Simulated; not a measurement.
# What PBE and CCSD(T) cost for C4H5NO

C4H5NO (SMILES N#CCC1CO1) has 11 atoms, and is taken here as neutral and with spin multiplicity 1. A run at the CCSD(T)/def2-SVP level (109 basis functions) finished in 89 s, on 1 thread of an Arm Neoverse V1. Every run below took under five minutes.

Neighbour distances: C–O 1.41 to 1.42 Å, C–N 1.15 Å, C–C 1.45 to 1.51 Å, C–H 1.09 Å. Single points, computed with an electronic-structure code.

| Method | Basis | Energy (hartree) | Correlation energy (hartree) | HOMO–LUMO gap (eV) | Wall time | Hardware | Notes |
| --- | --- | --- | --- | --- | --- | --- | --- |
| PBE | def2-SVP (109 functions) | −284.78920 | – | 6.26 | 9.9 s | 1 thread, Arm Neoverse V1 |  |
| revPBE | def2-SVP (109 functions) | −285.05541 | – | 6.31 | 9.3 s | 1 thread, Arm Neoverse V1 |  |
| r²SCAN | def2-SVP (109 functions) | −284.96477 | – | 6.91 | 19 s | 1 thread, Arm Neoverse V1 |  |
| HF | def2-SVP (109 functions) | −283.41989 | – | 16.92 | 6.9 s | 1 thread, Arm Neoverse V1 |  |
| B3LYP | def2-SVP (109 functions) | −285.12984 | – | 8.52 | 12 s | 1 thread, Arm Neoverse V1 |  |
| PBE0 | def2-SVP (109 functions) | −284.80452 | – | 9.10 | 12 s | 1 thread, Arm Neoverse V1 |  |
| MP2 | def2-SVP (109 functions) | −284.28619 | −0.86629 | – | 8.4 s | 1 thread, Arm Neoverse V1 | 6 frozen orbitals |
| MRCISD+Q(4,5) | ANO-RCC-MB (35 functions) | −283.80658 | – | – | 7.5 s | 1 thread, Intel Xeon Platinum 8375C (Ice Lake) | frozen core; scalar-relativistic |
| CCSD(T) | def2-SVP (109 functions) | −284.35523 | −0.93534 | – | 89 s | 1 thread, Arm Neoverse V1 | 6 frozen orbitals |

At the same numerical settings on the same kind of machine, r²SCAN/def2-SVP took about 1.9 times as long as PBE/def2-SVP, PBE0/def2-SVP about 1.2 times and MP2/def2-SVP about 0.85 times. A ratio under one can come from fewer iterations or a quieter host. No ratio to PBE/def2-SVP is drawn for MRCISD+Q(4,5)/ANO-RCC-MB or CCSD(T)/def2-SVP, since the runs differ in hardware or settings. MP2/def2-SVP gives 93 % of the correlation energy of CCSD(T)/def2-SVP.

The CCSD(T)/def2-SVP run was launched with `dft run job.yaml --threads 1 --pin off --max-ram 2610MiB --events-out events.jsonl --progress --plain --runs-dir runs`.

Each time is the wall time of a single run on a host shared with other jobs, which makes it rough. The times of the program are those of a development build of December 2026. Unless noted, its times include a search for a lower state from other starts. Results belong to these settings; their convergence is not shown here.
